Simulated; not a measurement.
# What PBE and PBE0 cost for C3F9Ga

C3F9Ga has 13 atoms, and is taken here as neutral and with spin multiplicity 3, which need not be its ground state. A run at the PBE0-D4/def2-TZVP level (420 basis functions) finished in 67 s, on 4 threads of an Arm Neoverse V2. Every run below took under five minutes.

Neighbour distances: Ga–C 2.01 Å, C–F 1.34 to 1.35 Å. Single points, run with an electronic-structure code. Settings: def2-TZVP (420 functions); unrestricted; no search from other starts. Each one ran with 4 threads of an Arm Neoverse V2.

| Method | Energy (hartree) | Wall time | Notes |
| --- | --- | --- | --- |
| PBE-D4 | −2936.81966 | 18 s | started from an earlier run |
| r²SCAN-D4 | −2937.63144 | 36 s | started from an earlier run |
| PBE0-D4 | −2936.81856 | 67 s |  |

No ratio to PBE-D4 is drawn for r²SCAN-D4 or PBE0-D4, because of different settings or a start from an earlier run.

The PBE0-D4 run was launched with `dft run in.yaml --threads 4 --pin off --events-out ev --progress --plain --max-ram 6963MiB`.

Each time is the wall time of a single run on a shared host, where other jobs can slow it. The program was a development build of December 2026, and later builds may differ in speed. Results belong to these settings; their convergence is not shown here.
